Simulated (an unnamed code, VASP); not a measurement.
# The cost of calculations on Rb2MgS2

The system is a crystal of composition Rb2MgS2. A relaxation of cell and atoms at the r²SCAN+rVV10 level (5 atoms, 8×8×8 k mesh) took 3.4 min in the unnamed code, on 2 threads of an Intel Xeon at 2.5 GHz (Skylake/Cascade Lake).

Starting cell: 5 atoms, space group I4/mmm, edges of 11.896 Å, angles of 162°, 162° and 25.6°, 32.28 Å³ per atom. Relaxation of cell and atoms, run with the unnamed code. Settings: plane waves to 500 eV with PAW; an 8×8×8 k mesh; no spin polarisation. r²SCAN+rVV10 took 3.4 min on 2 threads of an Intel Xeon at 2.5 GHz (Skylake/Cascade Lake). Result: relaxed volume 33.63 Å³/atom, no gap.

Another cell: 5 atoms, space group I4/mmm, edges of 8.994 Å, angles of 149.8°, 149.8° and 43.3°, 36.82 Å³ per atom. Single point with forces and stress, run with VASP 6.6.1. Settings: plane waves to 600 eV with PAW (Mg, Rb_sv, S); a 6×6×6 k mesh; no spin polarisation; PBEsol. Result: gap 1.52 eV, pressure 0.0 GPa.

The r²SCAN+rVV10 run was launched with `dft run input.yaml --threads 2 --pin off --max-ram 2211MiB --backend cpu --events-out ev --progress --plain --runs-dir out`.

Times are wall-clock times, each measured once on a shared host, where other jobs can slow it. The unnamed code was a development build of December 2026, and later builds may differ in speed. Gaps are read on the k mesh, which can miss the band edges. The results hold for the settings shown, and need not be converged.
